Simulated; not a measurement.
The cost of calculations on TaNH2OF2

TaNH2OF2 (SMILES [NH]=[Ta]([OH])([F])[F]) has 7 atoms, and is taken here as neutral and with spin multiplicity 1. A run at the CCSD(T)/def2-TZVPP level (208 basis functions) finished in 79 s, on 4 threads of an Intel Xeon Platinum 8488C (Sapphire Rapids). Every run below took under five minutes.

Neighbour distances include: Ta–F 1.88 Å, Ta–O 1.89 Å, Ta–N 1.76 Å, O–H 0.96 Å. Single points, computed with an electronic-structure code. Settings: core potential. Each one ran with 4 threads of an Intel Xeon Platinum 8488C (Sapphire Rapids).

Method      Basis                       Energy (hartree)  Correlation energy (hartree)  HOMO–LUMO gap (eV)  Dipole (D)  Wall time  Notes
BLYP-D4     def2-TZVPP (208 functions)  −388.25666        –                             5.18                –           1.2 s
revPBE-D4   def2-TZVPP (208 functions)  −388.25704        –                             5.28                –           1.1 s
B97M-V      def2-TZVPP (208 functions)  −388.18604        –                             5.73                –           3.6 s
r²SCAN-D4   def2-TZVPP (208 functions)  −388.17820        –                             5.74                2.33        2.1 s      also forces
HSE06-D4    def2-TZVPP (208 functions)  −387.92733        –                             6.78                –           1.6 s
PBE0-D4     def2-TZVPP (208 functions)  −387.94234        –                             7.56                –           1.4 s
r²SCAN0-D4  def2-TZVPP (208 functions)  −388.06588        –                             7.90                –           2.2 s
PBE-QIDH    def2-TZVPP (208 functions)  −387.80816        –                             –                   –           2.9 s      4 frozen orbitals
MP2         def2-QZVPP (369 functions)  −387.64383        −1.49387                      –                   –           8.5 s      4 frozen orbitals
RPA@PBE     def2-TZVPP (208 functions)  −388.03684        −1.99065                      –                   –           3.8 s      4 frozen orbitals
CCSD(T)     def2-TZVPP (208 functions)  −387.52651        −1.39257                      –                   –           79 s       4 frozen orbitals

On like hardware and at like settings, PBE-QIDH/def2-TZVPP took about 2.4 times as long as BLYP-D4/def2-TZVPP, RPA@PBE/def2-TZVPP about 3.2 times and CCSD(T)/def2-TZVPP about 66 times. No ratio to BLYP-D4/def2-TZVPP is drawn for r²SCAN-D4/def2-TZVPP or MP2/def2-QZVPP, since the runs differ in settings.

The CCSD(T)/def2-TZVPP run was launched with:
    dft run in.yaml --threads 4 --pin off --events-out ev --progress --plain --max-ram 10444MiB

Each time is the wall time of a single run on a host shared with other jobs, which makes it rough. The program was a development build of December 2026, and later builds may differ in speed. Unless noted, its times include a search for a lower state from other starts. The results hold for the settings shown, and need not be converged.
